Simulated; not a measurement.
CH5BOSSi: results and run times by method

CH5BOSSi (SMILES [SiH3]OBC=S) has 10 atoms, and is taken here as neutral and with spin multiplicity 1. A run at the CCSD(T)/def2-TZVPP level (247 basis functions) needed 29 s, on 4 threads of an Intel Xeon 6975P-C (Granite Rapids).

Neighbour distances include: Si–O 1.66 Å, C–S 1.61 Å, B–O 1.35 Å, B–C 1.57 Å. Single points, computed with an electronic-structure code. Each one ran with 4 threads of an Intel Xeon 6975P-C (Granite Rapids).

Method     Basis                       Energy (hartree)  Correlation energy (hartree)  HOMO–LUMO gap (eV)  Dipole (D)  Wall time  Notes
BLYP-D4    def2-TZVPP (247 functions)  −828.96676        –                             1.22                –           1.2 s
revPBE-D4  def2-TZVPP (247 functions)  −828.83593        –                             1.22                –           1.1 s
B97M-V     def2-TZVPP (247 functions)  −828.80804        –                             1.63                –           3.4 s
r²SCAN-D4  def2-TZVPP (247 functions)  −828.86126        –                             1.47                2.39        2.4 s      also forces
HSE06-D4   def2-TZVPP (247 functions)  −828.54671        –                             2.56                –           1.7 s
LC-ωPBE    def2-TZVPP (247 functions)  −828.68532        –                             8.37                –           1.4 s
PBE0-D4    def2-TZVPP (247 functions)  −828.56867        –                             3.35                –           1.5 s
B2PLYP     def2-TZVPP (247 functions)  −828.64199        –                             –                   –           3.1 s      13 frozen orbitals
MP2        def2-QZVPP (461 functions)  −827.79522        −0.83707                      –                   –           12 s       13 frozen orbitals
RPA@PBE    def2-TZVPP (247 functions)  −828.18844        −1.32155                      –                   –           3.0 s      13 frozen orbitals
CCSD(T)    def2-TZVPP (247 functions)  −827.79482        −0.86399                      –                   –           29 s       13 frozen orbitals

At the same numerical settings on the same kind of machine, B2PLYP/def2-TZVPP took about 2.5 times as long as BLYP-D4/def2-TZVPP, RPA@PBE/def2-TZVPP about 2.4 times and CCSD(T)/def2-TZVPP about 23 times. No ratio to BLYP-D4/def2-TZVPP is drawn for r²SCAN-D4/def2-TZVPP or MP2/def2-QZVPP, since the runs differ in settings.

The CCSD(T)/def2-TZVPP run was launched with:
    dft run in.yaml --threads 4 --pin off --events-out ev --progress --plain --max-ram 10444MiB

Each time is the wall time of a single run on a host shared with other jobs, which makes it rough. The program was a development build of December 2026, and later builds may differ in speed. Unless noted, its times include a search for a lower state from other starts. The results hold for the settings shown, and need not be converged.
